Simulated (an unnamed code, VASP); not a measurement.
# KMgH3: PBEsol and r²SCAN

The system is a crystal of composition KMgH3. A relaxation of cell and atoms at the r²SCAN+rVV10 level (5 atoms, 8×8×8 k mesh) took 1.9 min in the unnamed code, on 2 threads of an AMD EPYC (Zen 3).

Starting cell: 5 atoms, space group R3m, edges of 6.912 Å, angles of 27.9°, 12.76 Å³ per atom. Relaxation of cell and atoms, computed with the unnamed code. Settings: plane waves to 500 eV with PAW; an 8×8×8 k mesh; no spin polarisation. r²SCAN+rVV10 took 1.9 min on 2 threads of an AMD EPYC (Zen 3). Result: relaxed volume 12.78 Å³/atom, gap 2.46 eV.

The cell is the same as at the start above. Single point with forces and stress, run with VASP 6.6.1. Settings: plane waves to 600 eV with PAW (H, K_sv, Mg); an 8×8×8 k mesh; no spin polarisation; PBEsol. Result: gap 1.64 eV, pressure 0.0 GPa, largest force 0.010 eV/Å.

The r²SCAN+rVV10 run was launched with `dft run input.yaml --threads 2 --pin off --max-ram 2211MiB --backend cpu --events-out ev --progress --plain --runs-dir out`.

Times are wall-clock times, each measured once on a shared host, where other jobs can slow it. The unnamed code was a development build of December 2026, and later builds may differ in speed. Gaps are read on the k mesh, which can miss the band edges. The results hold for the settings shown, and need not be converged.
